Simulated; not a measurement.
How long does CCSD(T) take for CH3Cl3Ge?

CH3Cl3Ge (SMILES Cl[CH2][GeH]([Cl])[Cl]) has 8 atoms, and is taken here as neutral and with spin multiplicity 1. A run at the CCSD(T)/def2-TZVPP level (247 basis functions) needed 2.8 min, on 4 threads of an Arm Neoverse V2. Every run below took under five minutes.

Neighbour distances include: Ge–Cl 2.14 Å, Ge–C 1.96 Å, C–Cl 1.77 Å, Ge–H 1.53 Å. Single points, run with an electronic-structure code. Each one ran with 4 threads of an Arm Neoverse V2.

Method      Basis                       Energy (hartree)  Correlation energy (hartree)  HOMO–LUMO gap (eV)  Dipole (D)  Wall time  Notes
LDA         def2-TZVPP (247 functions)  −3489.67036       –                             5.26                –           1.2 s
revPBE-D4   def2-TZVPP (247 functions)  −3497.25727       –                             5.49                –           1.9 s
B97M-V      def2-TZVPP (247 functions)  −3496.91942       –                             6.18                –           9.0 s
r²SCAN-D4   def2-TZVPP (247 functions)  −3497.54202       –                             6.01                3.02        5.5 s      also forces
HSE06-D4    def2-TZVPP (247 functions)  −3496.88311       –                             6.96                –           3.9 s
PBE0-D4     def2-TZVPP (247 functions)  −3496.90833       –                             7.73                –           3.7 s
r²SCAN0-D4  def2-TZVPP (247 functions)  −3497.51099       –                             8.09                –           6.0 s
PBE-QIDH    def2-TZVPP (247 functions)  −3496.32083       –                             –                   –           5.5 s      25 frozen orbitals
MP2         def2-QZVPP (446 functions)  −3495.03182       −1.32216                      –                   –           18 s       25 frozen orbitals
RPA@PBE     def2-TZVPP (247 functions)  −3495.15099       −1.59733                      –                   –           4.1 s      25 frozen orbitals
CCSD(T)     def2-TZVPP (247 functions)  −3494.71591       −1.08796                      –                   –           2.8 min    25 frozen orbitals

On like hardware and at like settings, PBE-QIDH/def2-TZVPP took about 4.6 times as long as LDA/def2-TZVPP, RPA@PBE/def2-TZVPP about 3.4 times and CCSD(T)/def2-TZVPP about 140 times. No ratio to LDA/def2-TZVPP is drawn for r²SCAN-D4/def2-TZVPP or MP2/def2-QZVPP, since the runs differ in settings.

The CCSD(T)/def2-TZVPP run was launched with:
    dft run in.yaml --threads 4 --pin off --events-out ev --progress --plain --max-ram 10444MiB

Each time is the wall time of a single run on a shared host, where other jobs can slow it. The times of the program are those of a development build of December 2026. Unless noted, its times include a search for a lower state from other starts. Results belong to these settings; their convergence is not shown here.
